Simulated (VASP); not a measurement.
The cost of calculations on Tl3Se4

The system is a supercell of composition Tl3Se4. A run at the r²SCAN level (7 atoms, 4×4×3 shifted k mesh) finished in 6.2 min in VASP, with 1 MPI rank on an Intel Xeon. Every run below took under ten minutes.

Cell: 7 atoms, edges of 6.600 Å, angles of 105.9°, 105.9° and 116.8°, 31.22 Å³ per atom. Single point with forces and stress, computed with VASP 6.6.1. Settings: plane waves to 400 eV with PAW (Se, Tl_d); a 3×3×3 k mesh; no spin polarisation. PBE took 60 s with 1 MPI rank on an Intel Xeon. Result: no gap, pressure 0.9 GPa, largest force 0.010 eV/Å.

Another structure of this composition: 7 atoms, edges of 6.524, 6.576 and 6.567 Å, angles of 105.9°, 105.9° and 116.5°, 30.78 Å³ per atom. Single point with forces, stress and fields on a grid, computed with VASP 6.6.1. Settings: plane waves to 440 eV with PAW (Se, Tl_d); a 4×4×3 shifted k mesh; no spin polarisation. r²SCAN took 6.2 min with 1 MPI rank on an Intel Xeon. Result: no gap, pressure 0.3 GPa, largest force 2.526 eV/Å.

The forces show that the atoms are well away from equilibrium. The time of r²SCAN includes a first step with PBE, which took 1.7 min.

Each step of the r²SCAN run was launched with:
    mpirun -np 1 vasp_std > vasp.out

Each time is the wall time of a single run on a shared host, where other jobs can slow it. Results belong to these settings; their convergence is not shown here.
